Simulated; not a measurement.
# The cost of calculations on MnAuO2

The system is a crystal of composition MnAuO2. A run at the r²SCAN level (4 atoms, 12×12×12 k mesh) needed 70 s, on 1 thread of an Intel Xeon 6975P-C (Granite Rapids). Every run below took under five minutes.

Starting cell: 4 atoms, space group R-3m, edges of 6.011 Å, angles of 28.6°, 10.99 Å³ per atom. Relaxation of cell and atoms, computed with an electronic-structure code. Further output: populations. Settings: plane waves to 420 eV with PAW; a 5×5×5 k mesh; spin-polarised. PBE took 34 s on 1 thread of an Intel Xeon 6975P-C (Granite Rapids). Result: relaxed volume 14.89 Å³/atom, no gap, net moment 2.91 μB.

Another cell: 4 atoms, space group R-3m, edges of 9.420 Å, angles of 17.2°, 16.03 Å³ per atom. Single point with forces, stress and populations, computed with an electronic-structure code. Settings: plane waves to 500 eV with PAW; a 12×12×12 k mesh; spin-polarised. r²SCAN took 70 s on 1 thread of an Intel Xeon 6975P-C (Granite Rapids). Result: no gap, pressure −3.8 GPa, largest force 0.378 eV/Å, net moment 2.97 μB.

The r²SCAN run was launched with `dft run input.yaml --threads 1 --pin off --max-ram 2560MiB --backend cpu --events-out ev --progress --plain --runs-dir out`.

Each time is the wall time of a single run on a host shared with other jobs, which makes it rough. The program was a development build of December 2026, and later builds may differ in speed. With spin, its times can include a search for a lower state. The 5×5×5 mesh is coarse, and a denser one would cost more. Some runs may not have reached the lowest state. The results hold for the settings shown, and need not be converged.
